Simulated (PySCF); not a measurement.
CH5FOSi: results and run times by method

CH5FOSi (SMILES O[SiH2]CF) has 9 atoms, and is taken here as neutral and with spin multiplicity 1. An NMR calculation at the B3LYP/pcSseg-2 level (221 basis functions) took 16 s in PySCF, on 1 thread of an Arm Neoverse V1. Every run below took under a minute.

Neighbour distances include: Si–O 1.66 Å, Si–C 1.89 Å, C–F 1.39 Å, Si–H 1.49 to 1.50 Å. NMR calculations, run with PySCF 2.14.0 (with in-house routines). Settings: pcSseg-2 (221 functions); density fitting. Hardware for each run: 1 thread of an Arm Neoverse V1.

Method  Mean C shielding (ppm)  Mean H shielding (ppm)  HOMO–LUMO gap (eV)  Wall time
KT2     98.1                    27.05                   5.95                26 s
PBE     92.5                    27.01                   5.95                28 s
B3LYP   94.3                    27.36                   7.83                16 s
B97-2   101.2                   27.38                   8.10                16 s
PBE0    100.9                   27.20                   8.33                17 s

On like hardware and at like settings, B3LYP took about 0.59 times as long as PBE. A ratio under one can come from fewer iterations or a quieter host. No ratio to PBE is drawn for B97-2 or PBE0, because of possibly different loads on the hosts.

Times are wall-clock times, each measured once on a shared host, where other jobs can slow it. Results belong to these settings; their convergence is not shown here.
